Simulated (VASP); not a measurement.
# What PBE and r²SCAN cost for Zr

The system is a crystal of composition Zr. A relaxation of cell and atoms at the r²SCAN level (3 atoms, 6×6×6 k mesh) needed 73 min in VASP, with 1 MPI rank on an Intel Xeon 6975P-C (Granite Rapids).

Starting cell: 3 atoms, space group R-3m, edges of 8.436 Å, angles of 23.2°, 27.30 Å³ per atom. Relaxations of cell and atoms, run with VASP 6.6.1. Settings: plane waves to 600 eV with PAW (Zr_sv); a 6×6×6 k mesh; no spin polarisation.
- PBE: 26 min with 1 MPI rank on an Intel Xeon Platinum 8488C (Sapphire Rapids); relaxed volume 23.39 Å³/atom, no gap
- r²SCAN: 73 min with 1 MPI rank on an Intel Xeon 6975P-C (Granite Rapids); relaxed volume 23.58 Å³/atom, no gap

No ratio is drawn from the two times, since the runs differ in hardware and settings. The cell relaxes to 23.58 Å³ per atom with r²SCAN, against 23.39 with PBE. The time of r²SCAN includes a first step with PBE, which took 2.6 min. A busy host probably lengthened the run of r²SCAN.

Each step of the r²SCAN run was launched with `mpirun -np 1 vasp_std > vasp.out`.

Each time is the wall time of a single run on a shared host, where other jobs can slow it. The results hold for the settings shown, and need not be converged.
